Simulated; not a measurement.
# How long does CCSD(T) take for Zn2S2?

Zn2S2 has 4 atoms, and is taken here as neutral and with spin multiplicity 1. A run at the CCSD(T)/def2-TZVPP level (212 basis functions) finished in 29 s, on 4 threads of an Arm Neoverse V2, building on an earlier run. Every run below took under a minute.

Neighbour distances: Zn–Zn 2.42 Å, Zn–S 2.24 Å. Single points, run with an electronic-structure code. Settings: no search from other starts; started from an earlier run. Hardware for each run: 4 threads of an Arm Neoverse V2.

| Method | Basis | Energy (hartree) | Correlation energy (hartree) | HOMO–LUMO gap (eV) | Wall time | Notes |
| --- | --- | --- | --- | --- | --- | --- |
| LDA | def2-TZVP (170 functions) | −4346.77963 | – | 1.50 | 0.95 s |  |
| PBE-D4 | def2-TZVP (170 functions) | −4354.41578 | – | 1.58 | 1.8 s |  |
| B97M-V | def2-TZVP (170 functions) | −4354.36340 | – | 1.82 | 6.5 s |  |
| r²SCAN-D4 | def2-TZVP (170 functions) | −4355.20243 | – | 1.97 | 4.7 s |  |
| B3LYP-D4 | def2-TZVP (170 functions) | −4355.41485 | – | 2.87 | 3.5 s |  |
| CAM-B3LYP-D4 | def2-TZVP (170 functions) | −4355.51833 | – | 5.41 | 3.5 s |  |
| ωB97X-V | def2-TZVP (170 functions) | −4354.81140 | – | 7.40 | 7.0 s |  |
| MP2 | def2-TZVP (170 functions) | −4351.93211 | −1.16404 | – | 2.2 s | 28 frozen orbitals |
| RPA@PBE | def2-TZVP (170 functions) | −4352.24706 | −1.58865 | – | 3.5 s | 28 frozen orbitals |
| CCSD(T) | def2-TZVPP (212 functions) | −4352.08236 | −1.31347 | – | 29 s | 28 frozen orbitals |

No ratio to PBE-D4/def2-TZVP is drawn for the higher levels, because of different settings or a start from an earlier run.

The CCSD(T)/def2-TZVPP run was launched with `dft run in.yaml --threads 4 --pin off --events-out ev --progress --plain --max-ram 3916MiB`.

Times are wall-clock times, each measured once on a shared host, where other jobs can slow it. The times of the program are those of a development build of December 2026. Results belong to these settings; their convergence is not shown here.
